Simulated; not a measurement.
# Timings for Si2H7F: PBE, CCSD(T) and more

Si2H7F has 10 atoms, and is taken here as neutral and with spin multiplicity 1. A run at the CCSD(T)/def2-TZVPP level (213 basis functions) took 34 s, on 4 threads of an Arm Neoverse V1.

Neighbour distances: Si–Si 2.34 Å, Si–H 1.48 to 1.50 Å, F–H 0.93 Å. No bond of normal length joins Si2H6 and HF, which come within 1.74 Å. The geometry need not be a minimum. Single points, run with an electronic-structure code. Each one ran with 4 threads of an Arm Neoverse V1.

| Method | Basis | Energy (hartree) | Correlation energy (hartree) | HOMO–LUMO gap (eV) | Wall time | Notes |
| --- | --- | --- | --- | --- | --- | --- |
| BLYP-D4 | def2-TZVPP (213 functions) | −683.06728 | – | – | 1.2 s |  |
| PBE-D4 | def2-TZVPP (213 functions) | −682.67729 | – | – | 1.1 s |  |
| B97M-V | def2-TZVPP (213 functions) | −682.89782 | – | – | 5.0 s |  |
| r²SCAN-D4 | def2-TZVPP (213 functions) | −682.98415 | – | – | 2.3 s |  |
| HF | STO-3G (30 functions) | −673.26050 | – | – | 0.10 s |  |
| B3LYP-D4 | def2-TZVPP (213 functions) | −683.14829 | – | – | 1.6 s |  |
| PBE0-D4 | def2-TZVPP (213 functions) | −682.74143 | – | 8.62 | 1.6 s |  |
| ωB97M-V | def2-TZVPP (213 functions) | −682.98703 | – | – | 4.4 s |  |
| B2PLYP | def2-TZVPP (213 functions) | −682.77969 | – | – | 2.8 s | 11 frozen orbitals |
| MP2 | def2-QZVPP (407 functions) | −682.03699 | −0.58473 | – | 10 s | 11 frozen orbitals |
| RPA@PBE | def2-TZVPP (213 functions) | −682.35019 | −0.96725 | – | 2.7 s | 11 frozen orbitals |
| CCSD(T) | def2-TZVPP (213 functions) | −682.03753 | −0.60811 | – | 34 s | 11 frozen orbitals |

On like hardware and at like settings, B2PLYP/def2-TZVPP took about 2.4 times as long as PBE-D4/def2-TZVPP, RPA@PBE/def2-TZVPP about 2.3 times and CCSD(T)/def2-TZVPP about 30 times. No ratio to PBE-D4/def2-TZVPP is drawn for MP2/def2-QZVPP, since the runs differ in settings.

The CCSD(T)/def2-TZVPP run was launched with `dft run in.yaml --threads 4 --pin off --events-out ev --progress --plain --max-ram 9574MiB`.

Times are wall-clock times, each measured once on a shared host, where other jobs can slow it. The program was a development build of December 2026, and later builds may differ in speed. Unless noted, its times include a search for a lower state from other starts. The results hold for the settings shown, and need not be converged.
